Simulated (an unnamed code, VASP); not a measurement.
What r²SCAN cost for Ga2GeO4

The system is a periodic cell of composition Ga2GeO4. A relaxation of cell and atoms at the r²SCAN+rVV10 level (7 atoms, 6×8×4 k mesh) took 3.3 min in the unnamed code, on 4 threads of an Arm Neoverse V1.

Starting cell: 7 atoms, edges of 4.973, 3.149 and 6.183 Å, angles of 90°, 66.4° and 90°, 12.67 Å³ per atom. Relaxation of cell and atoms, run with the unnamed code. Further output: fields on a grid. Settings: plane waves to 500 eV with PAW; a 6×8×4 k mesh; no spin polarisation. r²SCAN+rVV10 took 3.3 min on 4 threads of an Arm Neoverse V1. Result: relaxed volume 12.86 Å³/atom, gap 0.83 eV.

The cell is the same as at the start above. Single point with forces, stress and fields on a grid, run with VASP 6.6.1. Settings: plane waves to 600 eV with PAW (Ga_d, Ge_d, O); a 4×8×4 k mesh; no spin polarisation; PBEsol. Result: gap 0.96 eV, pressure 0.0 GPa, largest force 0.036 eV/Å.

The r²SCAN+rVV10 run was launched with:
    dft run input.yaml --threads 4 --pin off --max-ram 4608MiB --backend cpu --events-out ev --progress --plain --runs-dir out

Each time is the wall time of a single run on a shared host, where other jobs can slow it. The unnamed code was a development build of December 2026, and later builds may differ in speed. Gaps are read on the k mesh, which can miss the band edges. Results belong to these settings; their convergence is not shown here.
